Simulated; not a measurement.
# CH5AlSSi: results and run times by method

CH5AlSSi (SMILES [CH3][Al]1[SiH2][S]1) has 9 atoms, and is taken here as neutral and with spin multiplicity 1. A run at the CCSD(T)/def2-SVP level (93 basis functions) finished in 12 s, on 2 threads of an Intel Xeon at 2.5 GHz (Skylake/Cascade Lake). Every run below took under a minute.

Neighbour distances include: Si–S 2.23 Å, Al–S 2.18 Å, Al–Si 2.33 Å, Al–C 1.94 Å. Single points, computed with an electronic-structure code. Each one ran with 2 threads of an Intel Xeon at 2.5 GHz (Skylake/Cascade Lake).
- PBE0 (def2-TZVPD, 214 functions; also forces): 18 s; energy −970.89527 hartree, HOMO–LUMO gap 5.06 eV, dipole 2.94 D
- MP2 (def2-TZVPP, 227 functions; 16 frozen orbitals): 18 s; energy −969.79168 hartree, correlation energy −0.54309 hartree
- CCSD(T) (def2-SVP, 93 functions; 16 frozen orbitals): 12 s; energy −969.37359 hartree, correlation energy −0.49466 hartree

No ratio to PBE0/def2-TZVPD is drawn for MP2/def2-TZVPP or CCSD(T)/def2-SVP, since the runs differ in settings.

Another geometry was used too. Neighbour distances include: Si–S 2.42 Å, Al–S 2.17 Å, Al–Si 2.40 Å, Al–C 1.99 Å. Single point, computed with an electronic-structure code. Settings: def2-SVP (93 functions); no search from other starts. r²SCAN-D4 took 4.5 s on 2 threads of an Intel Xeon at 2.5 GHz (Skylake/Cascade Lake). Result: energy −970.84140 hartree.

The CCSD(T)/def2-SVP run was launched with `dft run input.yaml --threads 2 --pin off --max-ram 4350MiB --events-out events.jsonl --progress --plain --runs-dir runs`.

Each time is the wall time of a single run on a shared host, where other jobs can slow it. The program was a development build of December 2026, and later builds may differ in speed. Unless noted, its times include a search for a lower state from other starts. Results belong to these settings; their convergence is not shown here.
